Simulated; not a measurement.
What HF and r²SCAN cost for C3H5AlCl2

C3H5AlCl2 (SMILES [CH2-][C+]1[CH2][AlH-]([Cl])[Cl+]1) has 11 atoms, and is taken here as neutral and with spin multiplicity 1. A run at the r²SCAN-D4/def2-SVP level (121 basis functions) needed 3.0 s, on 2 threads of an Arm Neoverse V1. Every run below took under ten seconds.

Neighbour distances include: Al–Cl 2.03 to 2.33 Å, C–Cl 1.76 Å, Al–C 2.05 Å, C–C 1.32 to 1.48 Å. Single points, computed with an electronic-structure code. Hardware for each run: 2 threads of an Arm Neoverse V1.

Method     Basis                     Energy (hartree)  HOMO–LUMO gap (eV)  Wall time  Notes
r²SCAN-D4  def2-SVP (121 functions)  −1279.59614       5.13                3.0 s      no search from other starts
HF         STO-3G (47 functions)     −1263.36495       –                   0.26 s

No ratio is drawn from the two times, since the runs differ in settings.

The r²SCAN-D4/def2-SVP run was launched with:
    dft run input.yaml --threads 2 --pin off --max-ram 5220MiB --events-out events.jsonl --progress --plain --runs-dir runs

Times are wall-clock times, each measured once on a shared host, where other jobs can slow it. The program was a development build of December 2026, and later builds may differ in speed. Unless noted, its times include a search for a lower state from other starts. Results belong to these settings; their convergence is not shown here.
